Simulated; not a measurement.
# C5H6O at 2 levels of theory: results, times and hardware

C5H6O (SMILES CC=C=CC=O) has 12 atoms, and is taken here as neutral and with spin multiplicity 1. A run at the r²SCAN-D4/def2-SVP level (114 basis functions) finished in 2.1 s, on 2 threads of an Arm Neoverse V2.

Neighbour distances: C–O 1.20 Å, C–C 1.29 to 1.50 Å, C–H 1.08 to 1.11 Å. Single points, computed with an electronic-structure code. Each run used 2 threads of an Arm Neoverse V2.

| Method | Basis | Energy (hartree) | Wall time | Notes |
| --- | --- | --- | --- | --- |
| r²SCAN-D4 | def2-SVP (114 functions) | −268.94005 | 2.1 s | no search from other starts |
| HF | STO-3G (36 functions) | −264.23345 | 0.16 s |  |

No cost ratio is given, since the runs differ in settings.

The r²SCAN-D4/def2-SVP run was launched with `dft run input.yaml --threads 2 --pin off --max-ram 4350MiB --events-out events.jsonl --progress --plain --runs-dir runs`.

Each time is the wall time of a single run on a shared host, where other jobs can slow it. The times of the program are those of a development build of December 2026. Unless noted, its times include a search for a lower state from other starts. Results belong to these settings; their convergence is not shown here.
